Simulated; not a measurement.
# How long does PBE0 take for C2H8Al2Cl4N2?

C2H8Al2Cl4N2 has 18 atoms, and is taken here as neutral and with spin multiplicity 3, which need not be its ground state. A run at the PBE0-D4/def2-TZVP level (394 basis functions) finished in 52 s, on 4 threads of an Arm Neoverse V2. Every run below took under five minutes.

Neighbour distances include: Al–Cl 2.12 to 2.13 Å, Al–Al 2.78 Å, Al–N 1.96 Å, C–N 1.49 Å. Single points, run with an electronic-structure code. Settings: def2-TZVP (394 functions); unrestricted; no search from other starts. Each run used 4 threads of an Arm Neoverse V2.

| Method | Energy (hartree) | Wall time | Notes |
| --- | --- | --- | --- |
| PBE-D4 | −2515.31086 | 47 s | started from an earlier run |
| r²SCAN-D4 | −2516.27848 | 1.7 min | started from an earlier run |
| PBE0-D4 | −2515.49798 | 52 s |  |

No ratio to PBE-D4 is drawn for r²SCAN-D4 or PBE0-D4, because of different settings or a start from an earlier run.

The PBE0-D4 run was launched with `dft run in.yaml --threads 4 --pin off --events-out ev --progress --plain --max-ram 6963MiB`.

Times are wall-clock times, each measured once on a shared host, where other jobs can slow it. The times of the program are those of a development build of December 2026. The results hold for the settings shown, and need not be converged.
